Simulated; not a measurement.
LiAlSiH4O at 6 levels of theory: results, times and hardware

LiAlSiH4O has 8 atoms, and is taken here as neutral and with spin multiplicity 1. A run at the CCSD(T)/def2-TZVPP level (190 basis functions) needed 30 s, on 2 threads of an Arm Neoverse V2.

Neighbour distances include: Al–Si 2.67 Å, Si–O 1.59 Å, Li–O 1.63 Å, Si–H 1.49 to 1.54 Å. Single points, computed with an electronic-structure code. Settings: def2-TZVPP (190 functions). Each run used 2 threads of an Arm Neoverse V2.

Method     Energy (hartree)  Correlation energy (hartree)  HOMO–LUMO gap (eV)  Wall time  Notes
PBE-D4     −616.77058        –                             –                   2.3 s
r²SCAN-D4  −617.06261        –                             –                   3.9 s
B3LYP-D4   −617.22766        –                             –                   2.4 s
PBE0-D4    −616.82410        –                             3.45                2.6 s
ωB97M-V    −617.08614        –                             –                   9.0 s
CCSD(T)    −616.12910        −0.55540                      –                   30 s       11 frozen orbitals

At the same numerical settings on the same kind of machine, r²SCAN-D4 took about 1.7 times as long as PBE-D4, ωB97M-V about 4.0 times and CCSD(T) about 13 times.

The CCSD(T) run was launched with:
    dft run in.yaml --threads 2 --pin off --events-out ev --progress --plain --max-ram 4352MiB

Times are wall-clock times, each measured once on a shared host, where other jobs can slow it. The program was a development build of December 2026, and later builds may differ in speed. Unless noted, its times include a search for a lower state from other starts. Results belong to these settings; their convergence is not shown here.
